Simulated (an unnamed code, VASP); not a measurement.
LaSb: results and run times by method

The system is a crystal of composition LaSb. A run at the HSE06 level (2 atoms, 4×4×4 k mesh) finished in 20 s in the unnamed code, on 4 threads of an Arm Neoverse N1.

Cell: 2 atoms, space group Pm-3m, edges of 3.973 Å, angles of 90°, 31.35 Å³ per atom. Single points with forces and stress, run with the unnamed code. Settings: no spin polarisation.

Method  Basis        k mesh  Gap (eV)  Pressure (GPa)  Wall time  Hardware
PBE     PAW, 420 eV  4×4×4   none      −0.6            0.71 s     4 threads, Arm Neoverse N1
r²SCAN  PAW, 500 eV  6×6×6   none      0.0             4.5 s      2 threads, Arm Neoverse N1
HSE06   PAW, 420 eV  4×4×4   none      −1.0            20 s       4 threads, Arm Neoverse N1

No ratio to PBE is drawn for r²SCAN or HSE06, because of different hardware or settings or a very short run.

The starting cell is the same as above. Relaxation of cell and atoms, computed with VASP 6.6.1. Settings: plane waves to 500 eV with PAW (La, Sb); a 4×4×4 k mesh; no spin polarisation; HSE06. Result: relaxed volume 30.60 Å³/atom, no gap.

HSE06 includes a first relaxation with PBE.

The HSE06 (unnamed code) run was launched with:
    dft run input.yaml --threads 4 --pin off --max-ram 3686MiB --backend cpu --events-out ev --progress --plain --runs-dir out

Each time is the wall time of a single run on a shared host, where other jobs can slow it. The times of the unnamed code are those of a development build of December 2026. The results hold for the settings shown, and need not be converged.
